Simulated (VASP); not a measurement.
NaCd4P3 at 2 levels of theory: results, times and hardware

The system is a crystal of composition NaCd4P3. A run at the PBE0 level (8 atoms, 3×3×3 k mesh) took 25 min in VASP, with 4 MPI ranks on an AMD EPYC 9R14 (Zen 4).

Cell: 8 atoms, space group R-3m, edges of 4.340, 4.340 and 11.223 Å, angles of 101.2°, 101.2° and 60°, 22.31 Å³ per atom. Single points with forces and stress, computed with VASP 6.6.1. Settings: no spin polarisation.

Method  Basis                       k mesh  Gap (eV)  Pressure (GPa)  Largest force (eV/Å)  Wall time  Hardware                                                 Notes
PBE     PAW (Cd, Na_pv, P), 520 eV  5×5×5   none      2.3             0.113                 99 s       1 MPI rank, Intel Xeon Platinum 8488C (Sapphire Rapids)
PBE0    PAW (Cd, Na_pv, P), 400 eV  3×3×3   1.33      0.7             0.133                 25 min     4 MPI ranks, AMD EPYC 9R14 (Zen 4)                       also fields on a grid

No ratio is drawn from the two times, since the runs differ in hardware and settings. The time of PBE0 includes a first step with PBE, which took 16 s.

Each step of the PBE0 run was launched with:
    mpirun -np 4 vasp_std > vasp.out

Each time is the wall time of a single run on a host shared with other jobs, which makes it rough. Gaps are read on the k mesh, which can miss the band edges. Results belong to these settings; their convergence is not shown here.
